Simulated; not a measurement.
# How long does CCSD(T) take for Mg2SiH4?

Mg2SiH4 (SMILES [MgH][Mg][SiH3]) has 7 atoms, and is taken here as neutral and with spin multiplicity 1. A run at the CCSD(T)/def2-TZVPP level (162 basis functions) finished in 14 s, on 2 threads of an Intel Xeon 6975P-C (Granite Rapids).

Neighbour distances: Mg–Si 2.61 Å, Mg–Mg 2.88 Å, Si–H 1.50 Å, Mg–H 1.72 Å. Single points, computed with an electronic-structure code. Settings: def2-TZVPP (162 functions). Each run used 2 threads of an Intel Xeon 6975P-C (Granite Rapids).
- PBE-D4: 0.85 s; energy −691.62163 hartree
- r²SCAN-D4: 2.0 s; energy −691.93790 hartree
- B3LYP-D4: 1.2 s; energy −692.10375 hartree
- PBE0-D4: 1.2 s; energy −691.69174 hartree, HOMO–LUMO gap 3.85 eV
- ωB97M-V: 3.3 s; energy −691.95865 hartree
- CCSD(T) (7 frozen orbitals): 14 s; energy −691.05180 hartree, correlation energy −0.59196 hartree

At the same numerical settings on the same kind of machine, ωB97M-V took about 1.6 times as long as r²SCAN-D4, and CCSD(T) about 6.7 times.

The CCSD(T) run was launched with `dft run in.yaml --threads 2 --pin off --events-out ev --progress --plain --max-ram 4352MiB`.

Times are wall-clock times, each measured once on a shared host, where other jobs can slow it. The program was a development build of December 2026, and later builds may differ in speed. Unless noted, its times include a search for a lower state from other starts. The results hold for the settings shown, and need not be converged.
